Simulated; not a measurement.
Timings for Ta2CS2: PBE, r²SCAN and more

The system is a periodic cell of composition Ta2CS2. A run at the r²SCAN level (5 atoms, 14×14×4 k mesh) finished in 5.7 min, on 1 thread of an Arm Neoverse V2.

Cell: 5 atoms, edges of 3.285, 3.285 and 9.559 Å, angles of 89.8°, 89.8° and 60°, 17.87 Å³ per atom. Single points with forces, stress, bands on a path, DOS, Bader charges and populations, run with an electronic-structure code. Settings: a 14×14×4 k mesh; no spin polarisation. Each one ran with 1 thread of an Arm Neoverse V2.

Method  Basis        Gap (eV)  Pressure (GPa)  Largest force (eV/Å)  Wall time  Notes
PBE     PAW, 420 eV  none      0.0             0.007                 2.9 min    also fields on a grid
PBEsol  PAW, 420 eV  none      −4.7            0.296                 3.0 min
r²SCAN  PAW, 500 eV  none      −1.7            0.266                 5.7 min    also fields on a grid

No ratio to PBE is drawn for r²SCAN, since the runs differ in settings.

The r²SCAN run was launched with:
    dft run input.yaml --threads 1 --pin off --max-ram 2560MiB --backend cpu --events-out ev --progress --plain --runs-dir out

Each time is the wall time of a single run on a host shared with other jobs, which makes it rough. The program was a development build of December 2026, and later builds may differ in speed. The results hold for the settings shown, and need not be converged.
